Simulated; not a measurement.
# The cost of calculations on MoBr4

MoBr4 has 5 atoms, and is taken here as neutral and with spin multiplicity 3, which need not be its ground state. A run at the RPA@PBE/def2-TZVP level (232 basis functions) needed 16 s, on 4 threads of an Arm Neoverse V1, building on an earlier run. Every run below took under a minute.

Neighbour distances: Mo–Br 2.39 Å. Single points, run with an electronic-structure code. Settings: def2-TZVP (232 functions); unrestricted; no search from other starts; core potential; started from an earlier run. Each one ran with 4 threads of an Arm Neoverse V1.

| Method | Energy (hartree) | Correlation energy (hartree) | Wall time | Notes |
| --- | --- | --- | --- | --- |
| PBE-D4 | −10363.53860 | – | 8.5 s |  |
| r²SCAN-D4 | −10365.02944 | – | 18 s |  |
| BHLYP-D4 | −10364.89539 | – | 19 s |  |
| PBE0-D4 | −10363.84318 | – | 17 s |  |
| MP2 | −10358.90708 | −1.50131 | 22 s | 36 frozen orbitals |
| RPA@PBE | −10359.48134 | −2.19200 | 16 s | 36 frozen orbitals |

No ratio to PBE-D4 is drawn for the higher levels, because of a start from an earlier run.

The RPA@PBE run was launched with `dft run in.yaml --threads 4 --pin off --events-out ev --progress --plain --max-ram 4787MiB`.

Each time is the wall time of a single run on a host shared with other jobs, which makes it rough. The program was a development build of December 2026, and later builds may differ in speed. The results hold for the settings shown, and need not be converged.
